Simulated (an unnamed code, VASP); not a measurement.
# Si at 3 levels of theory: results, times and hardware

The system is a periodic cell of composition Si. A run at the HSE06 level (54 atoms, 1×1×1 shifted k mesh) finished in VASP, with 1 MPI rank on an Intel Xeon Platinum 8259CL (Cascade Lake).

Cell: 54 atoms, space group Fd-3m, edges of 11.603 Å, angles of 60°, 20.45 Å³ per atom. Single points, run with the unnamed code. Settings: no spin polarisation.

| Method | Basis | k mesh | Gap (eV) | Pressure (GPa) | Largest force (eV/Å) | Wall time | Hardware | Notes |
| --- | --- | --- | --- | --- | --- | --- | --- | --- |
| PBE | PAW (an earlier set), 420 eV | 2×2×2 shifted | 0.95 | – | – | 10 s | 8 threads, AMD EPYC 7R43 (Zen 3) |  |
| r²SCAN | PAW (an earlier set), 500 eV | 1×1×1 shifted | 1.25 | −0.4 | 0.066 | 4.5 s | 8 threads, AMD EPYC 7R13 (Zen 3) | also forces and stress |
| r²SCAN | PAW (an earlier set), 500 eV | 1×1×1 shifted | 1.25 | −0.4 | 0.066 | 1.7 s | 1 × NVIDIA H100 + 4 threads, AMD EPYC 7R13 (Zen 3) | also forces and stress |

No ratio to PBE is drawn for r²SCAN (CPU) or r²SCAN (GPU), since the runs differ in hardware and settings.

Another cell: 54 atoms, space group Fd-3m, edges of 11.604 Å, angles of 60°, 20.46 Å³ per atom. Single point, run with VASP 6.6.1. Settings: plane waves to 400 eV with PAW (Si); a 1×1×1 shifted k mesh; no spin polarisation. HSE06 (PRECFOCK = Fast) result: gap 1.69 eV, pressure −1.0 GPa.

Each step of the HSE06 run was launched with `mpirun -np 1 vasp_std > vasp.out`.

Times are wall-clock times, each measured once on a host shared with other jobs, which makes it rough. Other jobs may have used the GPU too. The unnamed code was a development build of December 2026, and later builds may differ in speed. Gaps are read on the k mesh, which can miss the band edges. Results belong to these settings; their convergence is not shown here.
